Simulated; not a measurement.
# How long does r²SCAN take for Ba2W2Hg?

The system is a crystal of composition Ba2W2Hg. A run at the r²SCAN level (5 atoms, 8×8×4 k mesh) finished in 74 s, on 1 thread of an Intel Xeon at 2.5 GHz (Skylake/Cascade Lake).

Starting cell: 5 atoms, space group P4/mmm, edges of 3.696, 3.696 and 11.027 Å, angles of 90°, 30.12 Å³ per atom. Relaxation of cell and atoms, computed with an electronic-structure code. Settings: plane waves to 420 eV with PAW; an 8×8×4 k mesh; no spin polarisation. PBE took 3.0 min on 1 thread of an Intel Xeon at 2.5 GHz (Skylake/Cascade Lake). Result: relaxed volume 29.93 Å³/atom, no gap.

Another cell: 5 atoms, space group P4/mmm, edges of 3.704, 3.704 and 10.919 Å, angles of 90°, 29.96 Å³ per atom. Single point with forces and stress, computed with an electronic-structure code. Settings: plane waves to 500 eV with PAW; an 8×8×4 k mesh; no spin polarisation. r²SCAN took 74 s on 1 thread of an Intel Xeon at 2.5 GHz (Skylake/Cascade Lake). Result: no gap, pressure −1.0 GPa, largest force 0.093 eV/Å.

The r²SCAN run was launched with `dft run input.yaml --threads 1 --pin off --max-ram 2560MiB --backend cpu --events-out ev --progress --plain --runs-dir out`.

Each time is the wall time of a single run on a shared host, where other jobs can slow it. The times of the program are those of a development build of December 2026. Results belong to these settings; their convergence is not shown here.
